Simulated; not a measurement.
The cost of calculations on NaSiHSO

NaSiHSO (SMILES O=[Si]1[Na-][SH+]1) has 5 atoms, and is taken here as neutral and with spin multiplicity 1. A run at the r²SCAN-D4/def2-SVP level (70 basis functions) needed 3.9 s, on 1 thread of an Intel Xeon at 2.5 GHz (Skylake/Cascade Lake). Every run below took under ten seconds.

Neighbour distances include: Si–S 2.27 Å, Na–S 2.70 Å, Na–Si 2.69 Å, Si–O 1.51 Å. Single points, computed with an electronic-structure code. Hardware for each run: 1 thread of an Intel Xeon at 2.5 GHz (Skylake/Cascade Lake).

Method     Basis                    Energy (hartree)  Wall time  Notes
r²SCAN-D4  def2-SVP (70 functions)  −925.39811        3.9 s      no search from other starts
HF         STO-3G (33 functions)    −912.98965        0.58 s

No cost ratio is given, since the runs differ in settings.

The r²SCAN-D4/def2-SVP run was launched with:
    dft run input.yaml --threads 1 --pin off --max-ram 2610MiB --events-out events.jsonl --progress --plain --runs-dir runs

Each time is the wall time of a single run on a shared host, where other jobs can slow it. The times of the program are those of a development build of December 2026. Unless noted, its times include a search for a lower state from other starts. Results belong to these settings; their convergence is not shown here.
